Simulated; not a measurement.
# What r²SCAN and CCSD(T) cost for C5H3NOSe

C5H3NOSe (SMILES C=CC(=C=O)[Se]C#N) has 11 atoms, and is taken here as neutral and with spin multiplicity 1. A run at the CCSD(T)/def2-SVP level (145 basis functions) finished in 45 s, on 4 threads of an Arm Neoverse V1. Every run below took under a minute.

Neighbour distances include: C–Se 1.86 to 1.93 Å, C–O 1.16 Å, C–N 1.16 Å, C–C 1.33 to 1.47 Å. Single points, computed with an electronic-structure code. Each run used 4 threads of an Arm Neoverse V1.

| Method | Basis | Energy (hartree) | Correlation energy (hartree) | Wall time | Notes |
| --- | --- | --- | --- | --- | --- |
| MP2 | def2-TZVPP (307 functions) | −2721.73804 | −1.45314 | 12 s | 16 frozen orbitals |
| CCSD(T) | def2-SVP (145 functions) | −2720.89381 | −1.28156 | 45 s | 16 frozen orbitals |

No ratio is drawn from the two times, since the runs differ in settings.

Another geometry was used too. Neighbour distances include: C–Se 1.83 to 1.95 Å, C–O 1.16 Å, C–N 1.15 Å, C–C 1.31 to 1.45 Å. Single point, computed with an electronic-structure code. Settings: def2-SVP (145 functions); no search from other starts. r²SCAN-D4 took 2.2 s on 4 threads of an Arm Neoverse V1. Result: energy −2723.06037 hartree.

The CCSD(T)/def2-SVP run was launched with `dft run input.yaml --threads 4 --pin off --max-ram 7830MiB --events-out events.jsonl --progress --plain --runs-dir runs`.

Times are wall-clock times, each measured once on a host shared with other jobs, which makes it rough. The times of the program are those of a development build of December 2026. Unless noted, its times include a search for a lower state from other starts. Results belong to these settings; their convergence is not shown here.
